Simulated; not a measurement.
# W18O: results and run times by method

The system is a slab of composition W18O. A relaxation of the atoms at the r²SCAN level (19 atoms, 16×8×1 k mesh) needed 5.2 min, on 8 threads of an AMD EPYC 9R45 (Zen 5). Every run below took under ten minutes.

Starting cell: 19 atoms, edges of 2.741, 5.482 and 33.904 Å, angles of 90°, 90° and 70.5°. Relaxations of the atoms, run with an electronic-structure code. Settings: a 16×8×1 k mesh; no spin polarisation.

| Method | Basis | Gap (eV) | Wall time | Hardware |
| --- | --- | --- | --- | --- |
| PBE | PAW, 420 eV | none | 8.7 min | 8 threads, Arm Neoverse V1 |
| r²SCAN | PAW, 500 eV | none | 5.2 min | 8 threads, AMD EPYC 9R45 (Zen 5) |

No ratio is drawn from the two times, since the runs differ in hardware and settings.

The r²SCAN run was launched with `dft run input.yaml --threads 8 --pin off --max-ram 20480MiB --backend cpu --events-out ev --progress --plain --runs-dir out`.

Times are wall-clock times, each measured once on a shared host, where other jobs can slow it. The program was a development build of December 2026, and later builds may differ in speed. The results hold for the settings shown, and need not be converged.
